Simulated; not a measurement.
# MgAlH2: results and run times by method

MgAlH2 (SMILES [Mg][AlH2]) has 4 atoms, and is taken here as neutral and with spin multiplicity 2. A run at the CCSD(T)/def2-TZVPP level (102 basis functions) finished in 17 s, on 2 threads of an Arm Neoverse N1.

Neighbour distances: Mg–Al 2.84 Å, Al–H 1.61 Å. Single points, computed with an electronic-structure code. Settings: def2-TZVPP (102 functions); unrestricted. Each one ran with 2 threads of an Arm Neoverse N1.

| Method | Energy (hartree) | Correlation energy (hartree) | Wall time | Notes |
| --- | --- | --- | --- | --- |
| PBE-D4 | −443.39178 | – | 3.3 s |  |
| r²SCAN-D4 | −443.59634 | – | 7.5 s |  |
| B3LYP-D4 | −443.70812 | – | 3.0 s |  |
| PBE0-D4 | −443.43517 | – | 3.3 s |  |
| ωB97M-V | −443.61213 | – | 13 s |  |
| CCSD(T) | −442.95257 | −0.29690 | 17 s | 6 frozen orbitals |

No ratio to PBE-D4 is drawn for the higher levels, because of different settings or searches for a lower state.

The CCSD(T) run was launched with `dft run in.yaml --threads 2 --pin off --events-out ev --progress --plain --max-ram 4352MiB`.

Times are wall-clock times, each measured once on a shared host, where other jobs can slow it. The times of the program are those of a development build of December 2026. Unless noted, its times include a search for a lower state from other starts. The results hold for the settings shown, and need not be converged.
